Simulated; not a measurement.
# Al31As32: results and run times by method

The system is a supercell of composition Al31As32 with a charge of −2 per cell. A run at the HSE06 level (63 atoms, 1×1×1 shifted k mesh) finished in 1.7 min, on one NVIDIA H100 GPU and 4 threads of an AMD EPYC 7R13 (Zen 3). Every run below took under five minutes.

Cell: 63 atoms, edges of 11.348 Å, angles of 90°, 23.20 Å³ per atom. Single point with forces, populations and analysis of states, run with an electronic-structure code. Settings: plane waves to 420 eV with PAW; a 1×1×1 shifted k mesh; spin-polarised; symmetry off. HSE06 took 1.7 min on one NVIDIA H100 GPU and 4 threads of an AMD EPYC 7R13 (Zen 3). Result: largest force 0.386 eV/Å.

At one k point in this cell, the results of HSE06 may be off.

Starting cell: 63 atoms, edges of 11.348 Å, angles of 90°, 23.20 Å³ per atom. Its atoms' positions may differ from those above. Relaxation of the atoms, computed with an electronic-structure code. Further output: populations. Settings: plane waves to 420 eV with PAW; a 1×1×1 shifted k mesh; spin-polarised; symmetry off. PBEsol took 6.9 s on one NVIDIA H100 GPU and 4 threads of an AMD EPYC 7R13 (Zen 3). Result: no gap, net moment 1.00 μB.

The HSE06 run was launched with `dft run in.yaml --threads 4 --pin off --max-ram 42750MiB --runs-dir r --events-out ev --progress --plain --backend cuda --devices 0, --max-vram 37GiB`.

Times are wall-clock times, each measured once on a shared host, where other jobs can slow it. Other jobs may have used the GPU too. The times of the program are those of a development build of December 2026. With spin, its times can include a search for a lower state. The 1×1×1 mesh is coarse, and a denser one would cost more. The results hold for the settings shown, and need not be converged.
